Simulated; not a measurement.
# How long does CCSD(T) take for C3H9InSSi?

C3H9InSSi has 15 atoms, and is taken here with a charge of +1 and with spin multiplicity 2. A run at the CCSD(T)/def2-TZVPP level (353 basis functions) took 99 s, on one NVIDIA H100 GPU and 2 threads of an AMD EPYC 7R13 (Zen 3). Every run below took under five minutes.

Neighbour distances include: In–S 2.92 Å, In–C 2.19 Å, Si–S 2.20 Å, Si–C 1.83 Å. Single points, run with an electronic-structure code. Settings: unrestricted; core potential. Each one ran with one NVIDIA H100 GPU and 2 threads of an AMD EPYC 7R13 (Zen 3).

| Method | Basis | Energy (hartree) | Correlation energy (hartree) | Wall time | Notes |
| --- | --- | --- | --- | --- | --- |
| PBE-D4 | def2-TZVPP (353 functions) | −996.82159 | – | 6.0 s |  |
| r²SCAN-D4 | def2-TZVPP (353 functions) | −997.24564 | – | 7.5 s |  |
| B3LYP-D4 | def2-TZVPP (353 functions) | −997.42800 | – | 6.5 s |  |
| PBE0-D4 | def2-TZVPP (353 functions) | −996.89435 | – | 6.0 s |  |
| ωB97M-V | def2-TZVPP (353 functions) | −997.12084 | – | 9.5 s |  |
| B2PLYP | def2-TZVPP (353 functions) | −996.70947 | – | 8.0 s | 17 frozen orbitals |
| MP2 | def2-QZVPP (663 functions) | −995.60456 | −1.29306 | 27 s | 17 frozen orbitals |
| CCSD(T) | def2-TZVPP (353 functions) | −995.45575 | −1.17162 | 99 s | 17 frozen orbitals |

No ratio to PBE-D4/def2-TZVPP is drawn for the higher levels, because of different settings or searches for a lower state.

The CCSD(T)/def2-TZVPP run was launched with `dft run in.yaml --threads 2 --pin off --events-out ev --progress --plain --max-ram 20480MiB --backend cuda --devices 0, --max-vram 18GiB`.

Each time is the wall time of a single run on a shared host, where other jobs can slow it. Other jobs may have used the GPU too. The times of the program are those of a development build of December 2026. Unless noted, its times include a search for a lower state from other starts. Results belong to these settings; their convergence is not shown here.
